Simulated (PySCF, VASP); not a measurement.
# The cost of calculations on GeBr2F2

The system is GeBr2F2 in a periodic box.

Cell: 5 atoms, edges of 12.000, 13.000 and 12.000 Å, angles of 90°. Single points, computed with PySCF 2.14.0. Settings: Gaussian basis def2-svp (all-electron); a 1×1×1 k mesh; no spin polarisation; integrals read from an earlier run. Each one ran with 2 threads of an Intel Xeon at 2.7 GHz.
- RPA@PBE (29 frozen bands): correlation energy −7.894 eV/atom
- G₀W₀@PBE0 (29 frozen bands): gap 11.92 eV

The 11.92 eV of G₀W₀@PBE0 is a quasiparticle gap; its starting point has 7.09 eV.

The cell is the same as above. Single points with forces and stress, run with VASP 6.6.1. Settings: a 1×1×1 k mesh; no spin polarisation. Each run used 1 MPI rank on an AMD EPYC 7R43 (Zen 3).
- PBE (plane waves to 520 eV with PAW (Br, F, Ge_d); also fields on a grid): 6.5 min; gap 4.37 eV, largest force 0.837 eV/Å
- r²SCAN-D3(BJ) (plane waves to 400 eV with PAW (Br, F_s, Ge_d); also fields on a grid): 8.6 min; gap 4.90 eV, largest force 0.639 eV/Å
- B3LYP (plane waves to 520 eV with PAW (Br, F, Ge_d)): 11 min; gap 6.04 eV, largest force 0.610 eV/Å

No ratio to PBE is drawn for r²SCAN-D3(BJ) or B3LYP, since the runs differ in settings. The gap is 1.67 eV wider with B3LYP than with PBE. The forces show that the atoms are well away from equilibrium. The time of B3LYP includes a first step with PBE, which took 2.2 min. A busy host probably lengthened the run of PBE.

The G₀W₀@PBE0 run was launched with `OMP_NUM_THREADS=2 python -u run.py > log`.

Each time is the wall time of a single run on a shared host, where other jobs can slow it. Gaps lie between the cell's highest filled and lowest empty level on the k mesh. The results hold for the settings shown, and need not be converged.
